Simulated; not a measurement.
# How long does r²SCAN0 take for C4H8F2?

C4H8F2 has 14 atoms, and is taken here with a charge of −1 and with spin multiplicity 2. A run at the r²SCAN0-D3(BJ)-ATM/def2-TZVP level (234 basis functions) finished in 40 s, on 4 threads of an AMD EPYC 7R32.

Neighbour distances: C–F 1.28 Å, C–C 1.39 Å, C–H 1.00 to 1.01 Å. The geometry need not be a minimum. Single point with forces, run with an electronic-structure code. Settings: def2-TZVP (234 functions); unrestricted. r²SCAN0-D3(BJ)-ATM took 40 s on 4 threads of an AMD EPYC 7R32. Result: energy −356.66628 hartree.

Another geometry was used too. Neighbour distances: C–F 1.33 Å, C–C 1.45 to 1.46 Å, C–H 1.05 Å. The geometry need not be a minimum. Single point, run with an electronic-structure code. Settings: pcseg-2 (292 functions); unrestricted. RPBE took 12 s on 4 threads of an AMD EPYC 7R32. Result: energy −356.96097 hartree.

The r²SCAN0-D3(BJ)-ATM/def2-TZVP run was launched with `dft run in.yaml --threads 4 --pin off --events-out ev --progress --plain --max-ram 11315MiB`.

Each time is the wall time of a single run on a host shared with other jobs, which makes it rough. The program was a development build of December 2026, and later builds may differ in speed. Unless noted, its times include a search for a lower state from other starts. The results hold for the settings shown, and need not be converged.
